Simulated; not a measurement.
Timings for Tl2SiF6: PBEsol and r²SCAN

The system is a crystal of composition Tl2SiF6. A relaxation of cell and atoms at the r²SCAN+rVV10 level (9 atoms, 6×6×4 k mesh) took 2.7 min, on 4 threads of an Arm Neoverse V2. Every run below took under five minutes.

Starting cell: 9 atoms, space group C2/m, edges of 4.584, 4.584 and 6.530 Å, angles of 88.4°, 91.6° and 88.9°, 15.23 Å³ per atom. Relaxation of cell and atoms, computed with an electronic-structure code. Settings: plane waves to 500 eV with PAW; a 6×6×4 k mesh; no spin polarisation. r²SCAN+rVV10 took 2.7 min on 4 threads of an Arm Neoverse V2. Result: relaxed volume 14.41 Å³/atom, gap 4.01 eV.

Starting cell: 9 atoms, space group P-1, edges of 3.968, 5.394 and 7.378 Å, angles of 76.7°, 85.4° and 74°, 16.41 Å³ per atom. Relaxation of cell and atoms, computed with an electronic-structure code. Further output: fields on a grid. Settings: plane waves to 420 eV with PAW; a 6×4×4 k mesh; no spin polarisation. PBEsol took 3.4 min on 4 threads of an Arm Neoverse V2. Result: relaxed volume 15.23 Å³/atom, gap 3.50 eV.

The r²SCAN+rVV10 run was launched with:
    dft run input.yaml --threads 4 --pin off --max-ram 4608MiB --backend cpu --events-out ev --progress --plain --runs-dir out

Each time is the wall time of a single run on a host shared with other jobs, which makes it rough. The times of the program are those of a development build of December 2026. Gaps are read on the k mesh, which can miss the band edges. The results hold for the settings shown, and need not be converged.
